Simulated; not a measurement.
# CuSi15C15 at 3 levels of theory: results, times and hardware

The system is a supercell of composition CuSi15C15 with a charge of +1 per cell. A run at the HSE06 level (31 atoms, 1×1×1 shifted k mesh) needed 41 s, on 8 threads of an Arm Neoverse V2, building on an earlier run. Every run below took under a minute.

Cell: 31 atoms, edges of 6.188, 6.188 and 10.129 Å, angles of 90°, 90° and 120°, 10.83 Å³ per atom. Single points with forces, run with an electronic-structure code. Settings: a 1×1×1 shifted k mesh; spin-polarised; total moment held. Hardware for each run: 8 threads of an Arm Neoverse V2.
- PBE (plane waves to 550 eV with PAW (an earlier set)): 5.3 s; gap 0.38 eV, largest force 0.018 eV/Å, net moment 2.00 μB
- r²SCAN (plane waves to 500 eV with PAW (an earlier set)): 7.4 s; gap 0.66 eV, largest force 0.141 eV/Å, net moment 2.00 μB
- HSE06 (plane waves to 420 eV with PAW (an earlier set); started from an earlier run; also populations, field gradients and analysis of states): 41 s; largest force 0.290 eV/Å

No ratio to PBE is drawn for r²SCAN or HSE06, since the runs differ in settings. At one k point in this cell, the results of HSE06 may be off.

The HSE06 run was launched with `dft run input.yaml --threads 8 --pin off --max-ram 18841MiB --backend cpu --events-out ev --progress --plain --runs-dir out`.

Each time is the wall time of a single run on a host shared with other jobs, which makes it rough. The program was a development build of December 2026, and later builds may differ in speed. With spin, its times can include a search for a lower state. Gaps lie between the cell's highest filled and lowest empty level on the k mesh. The 1×1×1 mesh is coarse, and a denser one would cost more. Results belong to these settings; their convergence is not shown here.
